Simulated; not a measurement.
# C3H4Na: results and run times by method

C3H4Na has 8 atoms, and is taken here with a charge of −1 and with spin multiplicity 1. A run at the r²SCAN-D4/def2-SVPD level (110 basis functions) finished in 2.0 s, on 2 threads of an Arm Neoverse V1. Every run below took under ten seconds.

Neighbour distances: Na–C 2.43 to 2.83 Å, C–C 1.26 to 1.34 Å, Na–H 1.66 Å, C–H 1.09 Å. Single points, computed with an electronic-structure code. Hardware for each run: 2 threads of an Arm Neoverse V1.
- r²SCAN-D4 (def2-SVPD, 110 functions; no search from other starts): 2.0 s; energy −278.68669 hartree
- HF (STO-3G, 28 functions): 0.10 s; energy −274.02465 hartree

No ratio is drawn from the two times, since the runs differ in settings.

The r²SCAN-D4/def2-SVPD run was launched with `dft run input.yaml --threads 2 --pin off --max-ram 4350MiB --events-out events.jsonl --progress --plain --runs-dir runs`.

Each time is the wall time of a single run on a shared host, where other jobs can slow it. The times of the program are those of a development build of December 2026. Unless noted, its times include a search for a lower state from other starts. The results hold for the settings shown, and need not be converged.
